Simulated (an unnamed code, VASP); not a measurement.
Timings for In6Ga9Sb9As6: PBEsol and HSE06

The system is an interface cell of composition In6Ga9Sb9As6. A run at the HSE06 level (30 atoms, 4×4×1 k mesh) took 42 s in the unnamed code, on one NVIDIA GB200 GPU and 8 threads of an Arm Neoverse V2.

Cell: 30 atoms, edges of 4.304, 4.304 and 52.932 Å, angles of 90°, 90° and 120°. Single point with forces, populations and analysis of states, run with the unnamed code. Settings: plane waves to 420 eV with PAW; a 4×4×1 k mesh; no spin polarisation. HSE06 took 42 s on one NVIDIA GB200 GPU and 8 threads of an Arm Neoverse V2. Result: gap 0.02 eV, largest force 0.140 eV/Å.

The cell is the same as above. Single point with forces and stress, run with VASP 6.6.1. Settings: plane waves to 400 eV with PAW (As, Ga_d, In_d, Sb); a 6×6×1 k mesh; no spin polarisation; PBEsol. Result: gap 0.11 eV, largest force 0.029 eV/Å.

The HSE06 run was launched with:
    dft run in.yaml --threads 8 --pin off --max-ram 118750MiB --runs-dir r --events-out ev --progress --plain --backend cuda --devices 0, --max-vram 170GiB

Each time is the wall time of a single run on a host shared with other jobs, which makes it rough. Other jobs may have used the GPU too. The times of the unnamed code are those of a development build of December 2026. Gaps lie between the cell's highest filled and lowest empty level on the k mesh. The results hold for the settings shown, and need not be converged.
